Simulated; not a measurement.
# What PBE0-DH and B2PLYP cost for AlBSiNH4OF

AlBSiNH4OF has 10 atoms, and is taken here with a charge of +1 and with spin multiplicity 2. A run at the B2PLYP/6-31++G** level (140 basis functions) took 27 s, on 4 threads of an Arm Neoverse V2. Every run below took under a minute.

Neighbour distances include: Al–Si 2.44 Å, Si–O 1.67 Å, Al–F 1.63 Å, Si–N 1.77 Å. Single point with forces, computed with an electronic-structure code. Settings: 6-31G (70 functions); unrestricted. PBE0-DH (14 frozen orbitals) took 16 s on 4 threads of an Arm Neoverse V2. Result: energy −787.98380 hartree.

Another geometry was used too. Neighbour distances include: Al–Si 2.44 Å, Si–O 1.75 Å, Al–F 1.62 Å, Si–N 1.68 Å. The geometry need not be a minimum. Single point, computed with an electronic-structure code. Settings: 6-31++G** (140 functions); unrestricted. B2PLYP (14 frozen orbitals) took 27 s on 4 threads of an Arm Neoverse V2. Result: energy −788.30843 hartree.

The B2PLYP/6-31++G** run was launched with `dft run in.yaml --threads 4 --pin off --events-out ev --progress --plain --max-ram 10444MiB`.

Each time is the wall time of a single run on a host shared with other jobs, which makes it rough. The program was a development build of December 2026, and later builds may differ in speed. Unless noted, its times include a search for a lower state from other starts. The results hold for the settings shown, and need not be converged.
